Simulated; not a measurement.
# B4P4H14 at 9 levels of theory: results, times and hardware

B4P4H14 has 22 atoms, and is taken here as neutral and with spin multiplicity 1. A run at the CCSD(T)/def2-SVP level (198 basis functions) needed 90 s, on 4 threads of an Arm Neoverse V2, building on an earlier run. Every run below took under five minutes.

Neighbour distances: B–P 1.96 to 1.97 Å, P–H 1.43 Å, B–H 1.22 Å. Single points, run with an electronic-structure code. Settings: no search from other starts; started from an earlier run. Each one ran with 4 threads of an Arm Neoverse V2.

| Method | Basis | Energy (hartree) | Correlation energy (hartree) | HOMO–LUMO gap (eV) | Dipole (D) | Wall time | Notes |
| --- | --- | --- | --- | --- | --- | --- | --- |
| PBE-D4 | def2-TZVP (356 functions) | −1472.59045 | – | 4.81 | – | 6.0 s |  |
| r²SCAN-D4 | def2-TZVP (356 functions) | −1473.21865 | – | 5.25 | – | 13 s |  |
| B3LYP-D4 | def2-TZVP (356 functions) | −1473.52699 | – | 6.44 | – | 12 s |  |
| BHLYP-D4 | def2-TZVP (356 functions) | −1473.34325 | – | 8.71 | – | 13 s |  |
| PBE0-D4 | def2-TZVP (356 functions) | −1472.75197 | – | 6.78 | 5.00 | 18 s | also forces |
| B2PLYP | def2-TZVP (356 functions) | −1472.73402 | – | – | – | 18 s | 24 frozen orbitals |
| MP2 | def2-TZVP (356 functions) | −1471.03713 | −1.08927 | – | – | 11 s | 24 frozen orbitals |
| RPA@PBE | def2-TZVP (356 functions) | −1471.81312 | −1.97158 | – | – | 16 s | 24 frozen orbitals |
| CCSD(T) | def2-SVP (198 functions) | −1470.44537 | −1.07233 | – | – | 90 s | 24 frozen orbitals |

No ratio to PBE-D4/def2-TZVP is drawn for the higher levels, because of different settings or a start from an earlier run.

The CCSD(T)/def2-SVP run was launched with `dft run in.yaml --threads 4 --pin off --events-out ev --progress --plain --max-ram 4787MiB`.

Times are wall-clock times, each measured once on a shared host, where other jobs can slow it. The program was a development build of December 2026, and later builds may differ in speed. Results belong to these settings; their convergence is not shown here.
